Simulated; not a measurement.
# C4H7F3Se at 2 levels of theory: results, times and hardware

C4H7F3Se (SMILES CC(F)[Se]CC(F)F) has 15 atoms, and is taken here as neutral and with spin multiplicity 1. A run at the r²SCAN-D4/def2-SVP level (165 basis functions) needed 3.3 s, on 4 threads of an Arm Neoverse V1. Every run below took under ten seconds.

Neighbour distances: C–Se 1.97 to 2.00 Å, C–F 1.35 to 1.37 Å, C–C 1.51 Å, C–H 1.09 to 1.10 Å. Single points, computed with an electronic-structure code. Each one ran with 4 threads of an Arm Neoverse V1.
- r²SCAN-D4 (def2-SVP, 165 functions; no search from other starts): 3.3 s; energy −2856.85184 hartree
- HF (STO-3G, 60 functions): 0.34 s; energy −2821.37487 hartree

No ratio is drawn from the two times, since the runs differ in settings.

The r²SCAN-D4/def2-SVP run was launched with `dft run input.yaml --threads 4 --pin off --max-ram 7830MiB --events-out events.jsonl --progress --plain --runs-dir runs`.

Each time is the wall time of a single run on a host shared with other jobs, which makes it rough. The program was a development build of December 2026, and later builds may differ in speed. Unless noted, its times include a search for a lower state from other starts. The results hold for the settings shown, and need not be converged.
